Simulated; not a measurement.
The cost of calculations on GdO2

The system is a crystal of composition GdO2. A run at the r²SCAN level (3 atoms, 10×10×10 k mesh) finished in 10 s, on 2 threads of an Arm Neoverse V2.

Cell: 3 atoms, space group Fm-3m, edges of 3.867 Å, angles of 60°, 13.63 Å³ per atom. Single points with forces, stress and populations, computed with an electronic-structure code. Settings: a 10×10×10 k mesh; spin-polarised. Each one ran with 2 threads of an Arm Neoverse V2.

Method  Basis        Gap (eV)  Pressure (GPa)  Net moment (μB)  Wall time  Notes
PBE     PAW, 420 eV  none      0.0             6.00             5.0 s
r²SCAN  PAW, 500 eV  none      −1.5            6.00             10 s       also fields on a grid

No cost ratio is given, since the runs differ in settings.

The r²SCAN run was launched with:
    dft run input.yaml --threads 2 --pin off --max-ram 2662MiB --backend cpu --events-out ev --progress --plain --runs-dir out

Times are wall-clock times, each measured once on a shared host, where other jobs can slow it. The program was a development build of December 2026, and later builds may differ in speed. With spin, its times can include a search for a lower state. The results hold for the settings shown, and need not be converged.
